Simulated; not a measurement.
# WCl: results and run times by method

WCl has 2 atoms, and is taken here with a charge of +1 and with spin multiplicity 9, which need not be its ground state. A run at the CCSD(T)/def2-QZVPP level (151 basis functions) took 15 s, on one NVIDIA H100 GPU and 2 threads of an AMD EPYC 7R13 (Zen 3). Every run below took under a minute.

Neighbour distances: W–Cl 2.51 Å. Single points, computed with an electronic-structure code. Settings: unrestricted; core potential.

| Method | Basis | Energy (hartree) | Correlation energy (hartree) | Wall time | Hardware | Notes |
| --- | --- | --- | --- | --- | --- | --- |
| BLYP | def2-SVP (50 functions) | −526.36374 | – | 3.7 s | 1 thread, Arm Neoverse V1 |  |
| PBE | def2-SVP (50 functions) | −526.23780 | – | 4.3 s | 1 thread, Arm Neoverse V1 |  |
| B97M-V | def2-SVP (50 functions) | −526.26756 | – | 19 s | 1 thread, Arm Neoverse V1 |  |
| r²SCAN | def2-SVP (50 functions) | −526.40995 | – | 13 s | 1 thread, Arm Neoverse V1 |  |
| HF | def2-SVP (50 functions) | −525.16879 | – | 0.81 s | 1 thread, Arm Neoverse V1 |  |
| B3LYP | def2-SVP (50 functions) | −526.41873 | – | 2.4 s | 1 thread, Arm Neoverse V1 |  |
| PBE0 | def2-SVP (50 functions) | −526.23969 | – | 2.6 s | 1 thread, Arm Neoverse V1 |  |
| ωB97M-V | def2-SVP (50 functions) | −526.27364 | – | 14 s | 1 thread, Arm Neoverse V1 |  |
| B2PLYP | def2-SVP (50 functions) | −526.04118 | – | 4.9 s | 1 thread, Arm Neoverse V1 | 9 frozen orbitals |
| RPA@PBE | def2-SVP (50 functions) | −525.45969 | −0.30730 | 6.5 s | 1 thread, Arm Neoverse V1 | 9 frozen orbitals |
| CCSD(T) | def2-SVP (50 functions) | −525.34716 | −0.17837 | 5.5 s | 1 thread, Arm Neoverse V1 | 9 frozen orbitals |
| CCSD(T) | def2-QZVPP (151 functions) | −525.63588 | −0.27021 | 15 s | 1 × NVIDIA H100 + 2 threads, AMD EPYC 7R13 (Zen 3) | 9 frozen orbitals |
| CCSDT(Q) | def2-SVP (50 functions) | −525.34772 | −0.17892 | 28 s | 1 thread, Arm Neoverse V1 | 9 frozen orbitals |

No ratio to PBE/def2-SVP is drawn for the higher levels, because of different hardware or settings or searches for a lower state. CCSDT(Q)/def2-SVP lies 0.56 millihartree below CCSD(T)/def2-SVP.

The CCSD(T)/def2-QZVPP run was launched with `dft run in.yaml --threads 2 --pin off --events-out ev --progress --plain --max-ram 24576MiB --backend cuda --devices 0, --max-vram 18GiB`.

Times are wall-clock times, each measured once on a host shared with other jobs, which makes it rough. Other jobs may have used the GPU too. The program was a development build of December 2026, and later builds may differ in speed. Unless noted, its times include a search for a lower state from other starts. Results belong to these settings; their convergence is not shown here.
